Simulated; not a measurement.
# WSi3 at 8 levels of theory: results, times and hardware

WSi3 has 4 atoms, and is taken here with a charge of −1 and with spin multiplicity 2. A run at the CCSD(T)/def2-TZVPD level (172 basis functions) took 2.5 min, on 4 threads of an Arm Neoverse V2, building on an earlier run. Every run below took under five minutes.

Neighbour distances: W–Si 2.28 to 2.29 Å, Si–Si 2.53 Å. Single points, computed with an electronic-structure code. Settings: def2-TZVPD (172 functions); unrestricted; no search from other starts; core potential; started from an earlier run. Each run used 4 threads of an Arm Neoverse V2.

| Method | Energy (hartree) | Correlation energy (hartree) | Wall time | Notes |
| --- | --- | --- | --- | --- |
| PBE-D4 | −935.19298 | – | 7.0 s |  |
| r²SCAN-D4 | −935.51576 | – | 37 s |  |
| B3LYP-D4 | −935.63934 | – | 14 s |  |
| PBE0-D4 | −935.19005 | – | 15 s |  |
| r²SCAN0-D4 | −935.42999 | – | 43 s |  |
| PBE-QIDH | −934.79664 | – | 17 s | 15 frozen orbitals |
| RPA@PBE | −934.14566 | −1.13460 | 7.0 s | 15 frozen orbitals |
| CCSD(T) | −933.87504 | −0.77842 | 2.5 min | 15 frozen orbitals |

No ratio to PBE-D4 is drawn for the higher levels, because of different settings or a start from an earlier run. The highest filled level lies above zero in at least one run, where the extra charge is then held only by the finite basis. ⟨S²⟩ of the unrestricted determinant reaches 2.07, against 0.75 for a pure spin state. The T1 diagnostic reaches 0.086, so coupled cluster is less dependable here than usual.

The CCSD(T) run was launched with `dft run in.yaml --threads 4 --pin off --events-out ev --progress --plain --max-ram 3916MiB`.

Times are wall-clock times, each measured once on a host shared with other jobs, which makes it rough. The times of the program are those of a development build of December 2026. The results hold for the settings shown, and need not be converged.
